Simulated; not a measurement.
# The cost of calculations on C3H4Al

C3H4Al (SMILES [C-]#[C][AlH][CH3]) has 8 atoms, and is taken here with a charge of −1 and with spin multiplicity 1. A run at the CCSD(T)/def2-SVPD level (116 basis functions) took 14 s, on 2 threads of an Intel Xeon at 2.5 GHz (Skylake/Cascade Lake). Every run below took under a minute.

Neighbour distances: Al–C 1.85 to 1.99 Å, C–C 1.26 Å, Al–H 1.61 Å, C–H 1.10 to 1.11 Å. Single points, run with an electronic-structure code. Each one ran with 2 threads of an Intel Xeon at 2.5 GHz (Skylake/Cascade Lake).

| Method | Basis | Energy (hartree) | Correlation energy (hartree) | HOMO–LUMO gap (eV) | Wall time | Notes |
| --- | --- | --- | --- | --- | --- | --- |
| PBE0 | def2-TZVPD (190 functions) | −358.88079 | – | 4.67 | 7.8 s | also forces |
| MP2 | def2-TZVPPD (227 functions) | −358.39631 | −0.56337 | – | 9.9 s | 8 frozen orbitals |
| CCSD(T) | def2-SVPD (116 functions) | −358.16323 | −0.54227 | – | 14 s | 8 frozen orbitals |

No ratio to PBE0/def2-TZVPD is drawn for MP2/def2-TZVPPD or CCSD(T)/def2-SVPD, since the runs differ in settings.

Another geometry was used too. Neighbour distances: Al–C 1.89 to 2.07 Å, C–C 1.25 Å, Al–H 1.64 Å, C–H 1.10 Å. Single point, computed with an electronic-structure code. Settings: def2-SVPD (116 functions); no search from other starts. r²SCAN-D4 took 3.0 s on 2 threads of an Intel Xeon at 2.5 GHz (Skylake/Cascade Lake). Result: energy −358.83049 hartree, HOMO–LUMO gap 3.07 eV.

The CCSD(T)/def2-SVPD run was launched with `dft run input.yaml --threads 2 --pin off --max-ram 4350MiB --events-out events.jsonl --progress --plain --runs-dir runs`.

Each time is the wall time of a single run on a host shared with other jobs, which makes it rough. The program was a development build of December 2026, and later builds may differ in speed. Unless noted, its times include a search for a lower state from other starts. The results hold for the settings shown, and need not be converged.
